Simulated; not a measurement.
# Timings for C4H3BF4: HF and r²SCAN

C4H3BF4 (SMILES FB(F)C1=CC1C(F)F) has 12 atoms, and is taken here as neutral and with spin multiplicity 1. A run at the r²SCAN-D4/def2-SVP level (141 basis functions) finished in 1.8 s, on 4 threads of an Arm Neoverse V1.

Neighbour distances include: C–F 1.35 to 1.36 Å, B–F 1.31 to 1.32 Å, C–C 1.31 to 1.52 Å, B–C 1.53 Å. Single points, computed with an electronic-structure code. Each run used 4 threads of an Arm Neoverse V1.

| Method | Basis | Energy (hartree) | Wall time | Notes |
| --- | --- | --- | --- | --- |
| r²SCAN-D4 | def2-SVP (141 functions) | −577.78503 | 1.8 s | no search from other starts |
| HF | STO-3G (48 functions) | −567.91096 | 0.20 s |  |

No cost ratio is given, since the runs differ in settings.

The r²SCAN-D4/def2-SVP run was launched with `dft run input.yaml --threads 4 --pin off --max-ram 7830MiB --events-out events.jsonl --progress --plain --runs-dir runs`.

Times are wall-clock times, each measured once on a host shared with other jobs, which makes it rough. The program was a development build of December 2026, and later builds may differ in speed. Unless noted, its times include a search for a lower state from other starts. The results hold for the settings shown, and need not be converged.
